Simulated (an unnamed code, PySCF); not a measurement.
# What LDA and CCSD(T) cost for CH5NO2Si

CH5NO2Si (SMILES NC(=O)[SiH2]O) has 10 atoms, and is taken here as neutral and with spin multiplicity 1. A run at the CCSD(T)/def2-TZVPP level (236 basis functions) needed 2.2 min in the unnamed code, on 4 threads of an Arm Neoverse V1.

Neighbour distances include: Si–O 1.65 Å, Si–C 1.91 Å, C–O 1.22 Å, C–N 1.35 Å. Single points, run with the unnamed code. Hardware for each run: 4 threads of an Arm Neoverse V1.

| Method | Basis | Energy (hartree) | Correlation energy (hartree) | HOMO–LUMO gap (eV) | Dipole (D) | Wall time | Notes |
| --- | --- | --- | --- | --- | --- | --- | --- |
| LDA | def2-TZVPP (236 functions) | −532.93629 | – | 4.33 | – | 1.1 s |  |
| BLYP-D4 | def2-TZVPP (236 functions) | −535.94297 | – | 4.44 | – | 2.0 s |  |
| B97M-V | def2-TZVPP (236 functions) | −535.85056 | – | 5.01 | – | 7.5 s |  |
| r²SCAN-D4 | def2-TZVPP (236 functions) | −535.83215 | – | 4.85 | 3.97 | 4.3 s | also forces |
| HSE06-D4 | def2-TZVPP (236 functions) | −535.57571 | – | 6.13 | – | 2.7 s |  |
| PBE0-D4 | def2-TZVPP (236 functions) | −535.59428 | – | 6.92 | – | 2.4 s |  |
| r²SCAN0-D4 | def2-TZVPP (236 functions) | −535.78991 | – | 7.23 | – | 4.4 s |  |
| B2PLYP | def2-TZVPP (236 functions) | −535.69064 | – | – | – | 5.0 s | 9 frozen orbitals |
| MP2 | def2-QZVPP (448 functions) | −535.11852 | −1.03158 | – | – | 19 s | 9 frozen orbitals |
| RPA@PBE | def2-TZVPP (236 functions) | −535.51968 | −1.52061 | – | – | 6.0 s | 9 frozen orbitals |
| CCSD(T) | def2-TZVPP (236 functions) | −535.08795 | −1.02179 | – | – | 2.2 min | 9 frozen orbitals |

On like hardware and at like settings, B2PLYP/def2-TZVPP took about 4.5 times as long as LDA/def2-TZVPP, RPA@PBE/def2-TZVPP about 5.5 times and CCSD(T)/def2-TZVPP about 120 times. No ratio to LDA/def2-TZVPP is drawn for r²SCAN-D4/def2-TZVPP or MP2/def2-QZVPP, since the runs differ in settings.

Another geometry was used too. Neighbour distances include: Si–O 1.62 Å, Si–C 1.92 Å, C–O 1.22 Å, C–N 1.35 Å. NMR calculations, run with PySCF 2.14.0 (with in-house routines). Settings: density fitting. Each run used 1 thread of an Arm Neoverse V2.

| Method | Basis | Mean C shielding (ppm) | Mean H shielding (ppm) | HOMO–LUMO gap (eV) | Notes |
| --- | --- | --- | --- | --- | --- |
| HCTH407 | cc-pVTZ (224 functions) | 12.3 | 27.14 | 4.61 |  |
| PBE0 | pcSseg-2 (257 functions) | −6.4 | 26.97 | 7.04 | also field gradients |

The CCSD(T)/def2-TZVPP run was launched with `dft run in.yaml --threads 4 --pin off --events-out ev --progress --plain --max-ram 10444MiB`.

Times are wall-clock times, each measured once on a shared host, where other jobs can slow it. The times of the unnamed code are those of a development build of December 2026. Unless noted, its times include a search for a lower state from other starts. Results belong to these settings; their convergence is not shown here.
